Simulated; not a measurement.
# C2H6AlCl2N: results and run times by method

C2H6AlCl2N (SMILES C[N](C)[Al]([Cl])[Cl]) has 12 atoms, and is taken here as neutral and with spin multiplicity 1. A run at the CCSD(T)/def2-TZVPP level (303 basis functions) finished in 3.0 min, on 4 threads of an Intel Xeon 6975P-C (Granite Rapids).

Neighbour distances: Al–Cl 2.08 Å, Al–N 1.75 Å, C–N 1.45 Å, C–H 1.09 to 1.10 Å. Single points, run with an electronic-structure code. Hardware for each run: 4 threads of an Intel Xeon 6975P-C (Granite Rapids).

| Method | Basis | Energy (hartree) | Correlation energy (hartree) | HOMO–LUMO gap (eV) | Dipole (D) | Wall time | Notes |
| --- | --- | --- | --- | --- | --- | --- | --- |
| LDA | def2-TZVPP (303 functions) | −1292.44077 | – | 4.06 | – | 1.2 s |  |
| BLYP-D4 | def2-TZVPP (303 functions) | −1297.61880 | – | 4.17 | – | 1.8 s |  |
| B97M-V | def2-TZVPP (303 functions) | −1297.36505 | – | 4.79 | – | 6.5 s |  |
| r²SCAN-D4 | def2-TZVPP (303 functions) | −1297.50403 | – | 4.85 | 2.27 | 3.6 s | also forces |
| HSE06-D4 | def2-TZVPP (303 functions) | −1297.06705 | – | 5.55 | – | 3.3 s |  |
| PBE0-D4 | def2-TZVPP (303 functions) | −1297.09678 | – | 6.32 | – | 3.0 s |  |
| r²SCAN0-D4 | def2-TZVPP (303 functions) | −1297.48112 | – | 6.73 | – | 4.3 s |  |
| PBE-QIDH | def2-TZVPP (303 functions) | −1296.81947 | – | – | – | 4.8 s | 18 frozen orbitals |
| MP2 | def2-QZVPP (561 functions) | −1295.99111 | −1.09082 | – | – | 20 s | 18 frozen orbitals |
| RPA@PBE | def2-TZVPP (303 functions) | −1296.45845 | −1.66306 | – | – | 4.6 s | 18 frozen orbitals |
| CCSD(T) | def2-TZVPP (303 functions) | −1295.97520 | −1.11386 | – | – | 3.0 min | 18 frozen orbitals |

At the same numerical settings on the same kind of machine, PBE-QIDH/def2-TZVPP took about 4.0 times as long as LDA/def2-TZVPP, RPA@PBE/def2-TZVPP about 3.8 times and CCSD(T)/def2-TZVPP about 150 times. No ratio to LDA/def2-TZVPP is drawn for r²SCAN-D4/def2-TZVPP or MP2/def2-QZVPP, since the runs differ in settings.

The CCSD(T)/def2-TZVPP run was launched with `dft run in.yaml --threads 4 --pin off --events-out ev --progress --plain --max-ram 11315MiB`.

Times are wall-clock times, each measured once on a shared host, where other jobs can slow it. The program was a development build of December 2026, and later builds may differ in speed. Unless noted, its times include a search for a lower state from other starts. Results belong to these settings; their convergence is not shown here.
